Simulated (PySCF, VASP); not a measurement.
# What G₀W₀@PBE0 cost for AlHSClF

The system is AlHSClF in a periodic box. A run at the G₀W₀@PBE0 level (5 atoms, 1×1×1 k mesh) finished in 13 s in PySCF, on 2 threads of an Arm Neoverse V1, building on an earlier run.

Cell: 5 atoms, edges of 13.000, 12.000 and 12.000 Å, angles of 90°. Single points, run with PySCF 2.14.0. Settings: Gaussian basis def2-svp (all-electron); a 1×1×1 k mesh; no spin polarisation; integrals read from an earlier run. Each one ran with 2 threads of an Arm Neoverse V1.
- RPA@PBE (16 frozen bands; time includes a second solve with a finite-size correction): 18 s; correlation energy −4.259 eV/atom
- G₀W₀@PBE0 (16 frozen bands): 13 s; gap 10.93 eV

No ratio is drawn from the two times, because of a start from an earlier run. The 10.93 eV of G₀W₀@PBE0 is a quasiparticle gap; its starting point has 7.25 eV.

Cell: 5 atoms, edges of 13.000, 12.000 and 12.000 Å, angles of 90°. Its atoms' positions may differ from those above. Single points with forces and stress, run with VASP 6.6.1. Settings: a 1×1×1 k mesh; no spin polarisation. Each one ran with 1 MPI rank on an Intel Xeon 6975P-C (Granite Rapids).
- PBE (plane waves to 520 eV with PAW (Al, Cl, F, H, S)): gap 5.02 eV, largest force 0.611 eV/Å
- PBE0-D3(BJ) (plane waves to 900 eV with PAW (Al, Cl_h, F_h, H_h, S_h)): gap 7.01 eV, largest force 0.089 eV/Å

The G₀W₀@PBE0 run was launched with `OMP_NUM_THREADS=2 python -u run.py > log`.

Times are wall-clock times, each measured once on a shared host, where other jobs can slow it. Gaps lie between the cell's highest filled and lowest empty level on the k mesh. The results hold for the settings shown, and need not be converged.
